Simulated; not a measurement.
# How long does CCSD(T) take for MgSi2H6?

MgSi2H6 (SMILES [MgH][SiH2][SiH3]) has 9 atoms, and is taken here as neutral and with spin multiplicity 1. A run at the CCSD(T)/def2-TZVPP level (200 basis functions) finished in 38 s, on 2 threads of an Intel Xeon Platinum 8223CL.

Neighbour distances: Si–Si 2.34 Å, Mg–Si 2.57 Å, Si–H 1.49 to 1.50 Å, Mg–H 1.70 Å. Single points, run with an electronic-structure code. Settings: def2-TZVPP (200 functions). Each run used 2 threads of an Intel Xeon Platinum 8223CL.

| Method | Energy (hartree) | Correlation energy (hartree) | HOMO–LUMO gap (eV) | Wall time | Notes |
| --- | --- | --- | --- | --- | --- |
| PBE-D4 | −782.22621 | – | – | 1.9 s |  |
| r²SCAN-D4 | −782.57406 | – | – | 3.4 s |  |
| B3LYP-D4 | −782.74175 | – | – | 2.6 s |  |
| PBE0-D4 | −782.30805 | – | 5.64 | 2.6 s |  |
| ωB97M-V | −782.57817 | – | – | 8.0 s |  |
| CCSD(T) | −781.49680 | −0.53734 | – | 38 s | 11 frozen orbitals |

With matching settings and hardware, r²SCAN-D4 took about 1.7 times as long as PBE-D4, ωB97M-V about 4.1 times and CCSD(T) about 19 times.

The CCSD(T) run was launched with `dft run in.yaml --threads 2 --pin off --events-out ev --progress --plain --max-ram 4352MiB`.

Each time is the wall time of a single run on a host shared with other jobs, which makes it rough. The times of the program are those of a development build of December 2026. Unless noted, its times include a search for a lower state from other starts. Results belong to these settings; their convergence is not shown here.
